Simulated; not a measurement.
Timings for CaO: PBEsol and r²SCAN

The system is a crystal of composition CaO. A relaxation of cell and atoms at the r²SCAN+rVV10 level (4 atoms, 8×8×8 k mesh) took 49 s, on 2 threads of an AMD EPYC 7R13 (Zen 3). Every run below took under ten minutes.

Starting cell: 4 atoms, space group Cmcm, edges of 5.657, 5.657 and 3.364 Å, angles of 90°, 90° and 146.9°, 14.71 Å³ per atom. Relaxation of cell and atoms, run with an electronic-structure code. Settings: plane waves to 500 eV with PAW; an 8×8×8 k mesh; no spin polarisation. r²SCAN+rVV10 took 49 s on 2 threads of an AMD EPYC 7R13 (Zen 3). Result: relaxed volume 14.11 Å³/atom, gap 4.19 eV.

Starting cell: 16 atoms, space group P1, edges of 5.610, 11.371 and 6.760 Å, angles of 89.4°, 90.3° and 146°, 15.06 Å³ per atom. Relaxation of cell and atoms, run with an electronic-structure code. Settings: plane waves to 420 eV with PAW; a 6×4×4 k mesh; no spin polarisation. PBEsol took 7.9 min on one NVIDIA H100 GPU and 2 threads of an AMD EPYC 7R13 (Zen 3). Result: relaxed volume 13.54 Å³/atom, gap 3.54 eV.

The r²SCAN+rVV10 run was launched with:
    dft run input.yaml --threads 2 --pin off --max-ram 20275MiB --backend cpu --events-out ev --progress --plain --runs-dir out

Times are wall-clock times, each measured once on a host shared with other jobs, which makes it rough. Other jobs may have used the GPU too. The times of the program are those of a development build of December 2026. Gaps are read on the k mesh, which can miss the band edges. Results belong to these settings; their convergence is not shown here.
